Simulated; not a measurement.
# Timings for PtPd: PBE, HSE06 and more

The system is a crystal of composition PtPd. A relaxation of cell and atoms at the HSE06 level (2 atoms, 6×6×6 k mesh) took 1.8 min, on one NVIDIA H100 GPU and 2 threads of an AMD EPYC 7R13 (Zen 3). Every run below took under five minutes.

Starting cell: 2 atoms, space group R-3m, edges of 4.832 Å, angles of 33.3°, 15.12 Å³ per atom. Relaxations of cell and atoms, computed with an electronic-structure code. Settings: no spin polarisation.

| Method | Basis | k mesh | Relaxed volume (Å³/atom) | Gap (eV) | Wall time | Hardware |
| --- | --- | --- | --- | --- | --- | --- |
| PBE | PAW, 420 eV | 6×6×6 | 15.38 | none | 6.3 s | 1 thread, Arm Neoverse V1 |
| r²SCAN | PAW, 500 eV | 11×11×11 | 15.05 | none | 35 s | 2 threads, Arm Neoverse V1 |
| HSE06 | PAW, 420 eV | 6×6×6 | 14.87 | none | 1.8 min | 1 × NVIDIA H100 + 2 threads, AMD EPYC 7R13 (Zen 3) |
| PBE0 | PAW, 420 eV | 6×6×6 | 14.87 | none | 1.7 min | 1 × NVIDIA H100 + 2 threads, AMD EPYC 7R13 (Zen 3) |
| PBEsol0 | PAW, 420 eV | 6×6×6 | 14.44 | none | 2.0 min | 1 × NVIDIA H100 + 2 threads, AMD EPYC 7R13 (Zen 3) |

No ratio to PBE is drawn for the higher levels, since the runs differ in hardware and settings. The cell relaxes to 14.87 Å³ per atom with HSE06, against 15.38 with PBE.

The r²SCAN run was launched with `dft run input.yaml --threads 2 --pin off --max-ram 5632MiB --backend cpu --events-out ev --progress --plain --runs-dir out`.

Times are wall-clock times, each measured once on a host shared with other jobs, which makes it rough. Other jobs may have used the GPU too. The program was a development build of December 2026, and later builds may differ in speed. Results belong to these settings; their convergence is not shown here.
